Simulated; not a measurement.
# Timings for Zn16O17: PBE, HSE06 and more

The system is a supercell of composition Zn16O17 with a charge of −2 per cell. A run at the HSE06 level (33 atoms, 1×1×1 shifted k mesh) took 37 s, on 8 threads of an Arm Neoverse V2.

Cell: 33 atoms, edges of 6.560, 6.560 and 10.588 Å, angles of 90°, 90° and 120°, 11.96 Å³ per atom. Single points with forces, computed with an electronic-structure code. Settings: no spin polarisation. Hardware for each run: 8 threads of an Arm Neoverse V2.
- LDA (plane waves to 420 eV with PAW (an earlier set); 1×1×1 shifted mesh): 2.8 s; gap 2.15 eV, largest force 0.331 eV/Å
- PBE (plane waves to 420 eV with PAW (an earlier set); 2×2×2 shifted mesh): 7.1 s; gap 1.02 eV, largest force 0.152 eV/Å
- r²SCAN (plane waves to 500 eV with PAW (an earlier set); 1×1×1 shifted mesh): 5.0 s; gap 2.60 eV, largest force 0.216 eV/Å
- HSE06 (plane waves to 420 eV with PAW (an earlier set); 1×1×1 shifted mesh): 37 s; gap 3.78 eV, largest force 0.300 eV/Å

With matching settings and hardware, HSE06 took about 13 times as long as LDA. No ratio to LDA is drawn for r²SCAN, since the runs differ in settings. The gap is 1.63 eV wider with HSE06 than with LDA. At one k point in this cell, the results of HSE06 may be off.

The HSE06 run was launched with `dft run input.yaml --threads 8 --pin off --max-ram 18841MiB --backend cpu --events-out ev --progress --plain --runs-dir out`.

Each time is the wall time of a single run on a host shared with other jobs, which makes it rough. The program was a development build of December 2026, and later builds may differ in speed. Gaps lie between the cell's highest filled and lowest empty level on the k mesh. The 1×1×1 mesh is coarse, and a denser one would cost more. Results belong to these settings; their convergence is not shown here.
